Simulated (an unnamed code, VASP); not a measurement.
# Mg4Cd4Se8: results and run times by method

The system is an interface cell of composition Mg4Cd4Se8. A run at the HSE06 level (16 atoms, 4×4×1 k mesh) needed 23 s in the unnamed code, on one NVIDIA H100 GPU and 2 threads of an AMD EPYC 7R13 (Zen 3).

Cell: 16 atoms, edges of 4.301, 6.082 and 16.876 Å, angles of 90°. Single points, run with the unnamed code. Settings: no spin polarisation. Hardware for each run: one NVIDIA H100 GPU and 2 threads of an AMD EPYC 7R13 (Zen 3).

| Method | Basis | k mesh | Gap (eV) | Largest force (eV/Å) | Wall time | Notes |
| --- | --- | --- | --- | --- | --- | --- |
| r²SCAN | PAW (an earlier set), 500 eV | 6×4×2 | 1.70 | 0.117 | 13 s | also forces |
| HSE06 | PAW (an earlier set), 420 eV | 4×4×1 | 2.12 | – | 23 s |  |

No cost ratio is given, since the runs differ in settings.

Another structure of this composition: 16 atoms, edges of 4.198, 5.937 and 17.172 Å, angles of 90°. Single points with forces and stress, run with VASP 6.6.1. Settings: a 6×4×2 k mesh; no spin polarisation. Each run used 1 MPI rank on an AMD EPYC (Zen 5).

| Method | Basis | Gap (eV) | Largest force (eV/Å) |
| --- | --- | --- | --- |
| PBEsol | PAW (Cd, Mg, Se), 520 eV | 1.06 | 0.032 |
| r²SCAN | PAW (Cd, Mg, Se), 580 eV | 1.69 | 0.179 |

r²SCAN includes a first step with PBE.

Each step of the r²SCAN (VASP) run was launched with `mpirun -np 1 vasp_std > vasp.out`.

Times are wall-clock times, each measured once on a host shared with other jobs, which makes it rough. Other jobs may have used the GPU too. The unnamed code was a development build of December 2026, and later builds may differ in speed. Gaps lie between the cell's highest filled and lowest empty level on the k mesh. The results hold for the settings shown, and need not be converged.
